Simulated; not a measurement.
# Timings for KGeSiH3: HF and r²SCAN

KGeSiH3 has 6 atoms, and is taken here as neutral and with spin multiplicity 1. A run at the r²SCAN-D4/def2-SVP level (89 basis functions) needed 9.6 s, on 2 threads of an Intel Xeon at 2.5 GHz (Skylake/Cascade Lake). Every run below took under ten seconds.

Neighbour distances include: K–Ge 3.06 Å, Ge–Si 2.39 Å, K–Si 3.23 Å, K–H 2.04 to 2.08 Å. Single points, computed with an electronic-structure code. Hardware for each run: 2 threads of an Intel Xeon at 2.5 GHz (Skylake/Cascade Lake).

| Method | Basis | Energy (hartree) | Wall time | Notes |
| --- | --- | --- | --- | --- |
| r²SCAN-D4 | def2-SVP (89 functions) | −2967.61364 | 9.6 s | no search from other starts |
| HF | STO-3G (43 functions) | −2931.96976 | 3.0 s |  |

No ratio is drawn from the two times, since the runs differ in settings. A busy host probably lengthened the run of HF/STO-3G.

The r²SCAN-D4/def2-SVP run was launched with `dft run input.yaml --threads 2 --pin off --max-ram 4350MiB --events-out events.jsonl --progress --plain --runs-dir runs`.

Times are wall-clock times, each measured once on a shared host, where other jobs can slow it. The program was a development build of December 2026, and later builds may differ in speed. Unless noted, its times include a search for a lower state from other starts. Results belong to these settings; their convergence is not shown here.
